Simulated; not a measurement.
# PtSi2: results and run times by method

PtSi2 has 3 atoms, and is taken here as neutral and with spin multiplicity 1. A run at the PBE0-D4/def2-TZVP level (114 basis functions) took 2.0 s, on 4 threads of an Arm Neoverse V2. Every run below took under ten seconds.

Neighbour distances: Pt–Si 2.23 Å, Si–Si 2.51 Å. Single points, computed with an electronic-structure code. Settings: def2-TZVP (114 functions); core potential. Hardware for each run: 4 threads of an Arm Neoverse V2.

| Method | Energy (hartree) | HOMO–LUMO gap (eV) | Wall time | Notes |
| --- | --- | --- | --- | --- |
| PBE-D4 | −698.08645 | – | 0.85 s | no search from other starts; started from an earlier run |
| r²SCAN-D4 | −698.31206 | – | 1.7 s | no search from other starts; started from an earlier run |
| PBE0-D4 | −698.06253 | 1.44 | 2.0 s |  |

No ratio to PBE-D4 is drawn for r²SCAN-D4 or PBE0-D4, because of different settings or a start from an earlier run.

The PBE0-D4 run was launched with `dft run in.yaml --threads 4 --pin off --events-out ev --progress --plain --max-ram 3916MiB`.

Each time is the wall time of a single run on a host shared with other jobs, which makes it rough. The program was a development build of December 2026, and later builds may differ in speed. Unless noted, its times include a search for a lower state from other starts. The results hold for the settings shown, and need not be converged.
